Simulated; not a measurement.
# What PBE and CCSD(T) cost for GaClF2

GaClF2 has 4 atoms, and is taken here with a charge of +1 and with spin multiplicity 2. A run at the CCSD(T)/def2-QZVPP level (273 basis functions) finished in 37 s, on one NVIDIA H100 GPU and 2 threads of an AMD EPYC 7R13 (Zen 3). Every run below took under a minute.

Neighbour distances: Ga–Cl 2.10 Å, Ga–F 1.73 Å. Single points, run with an electronic-structure code. Settings: unrestricted.

| Method | Basis | Energy (hartree) | Correlation energy (hartree) | Wall time | Hardware | Notes |
| --- | --- | --- | --- | --- | --- | --- |
| PBE-D4 | def2-TZVPP (152 functions) | −2583.86849 | – | 12 s | 2 threads, AMD EPYC 7R13 (Zen 3) |  |
| r²SCAN-D4 | def2-TZVPP (152 functions) | −2584.40428 | – | 29 s | 2 threads, AMD EPYC 7R13 (Zen 3) |  |
| B3LYP-D4 | def2-TZVPP (152 functions) | −2584.58132 | – | 23 s | 2 threads, AMD EPYC 7R13 (Zen 3) |  |
| PBE0-D4 | def2-TZVPP (152 functions) | −2583.92226 | – | 16 s | 2 threads, AMD EPYC 7R13 (Zen 3) |  |
| ωB97M-V | def2-TZVPP (152 functions) | −2584.34205 | – | 34 s | 2 threads, AMD EPYC 7R13 (Zen 3) |  |
| B2PLYP | def2-TZVPP (152 functions) | −2583.92225 | – | 20 s | 2 threads, AMD EPYC 7R13 (Zen 3) | 16 frozen orbitals |
| CCSD(T) | def2-TZVPP (152 functions) | −2582.34875 | −0.90614 | 8.5 s | 1 × NVIDIA H100 + 2 threads, AMD EPYC 7R13 (Zen 3) | 16 frozen orbitals |
| CCSD(T) | def2-QZVPP (273 functions) | −2582.70697 | −1.20001 | 37 s | 1 × NVIDIA H100 + 2 threads, AMD EPYC 7R13 (Zen 3) | 16 frozen orbitals |

No ratio to PBE-D4/def2-TZVPP is drawn for the higher levels, because of different hardware or settings or searches for a lower state.

The CCSD(T)/def2-QZVPP run was launched with `dft run in.yaml --threads 2 --pin off --events-out ev --progress --plain --max-ram 22528MiB --backend cuda --devices 0, --max-vram 18GiB`.

Times are wall-clock times, each measured once on a shared host, where other jobs can slow it. Other jobs may have used the GPU too. The program was a development build of December 2026, and later builds may differ in speed. Unless noted, its times include a search for a lower state from other starts. Results belong to these settings; their convergence is not shown here.
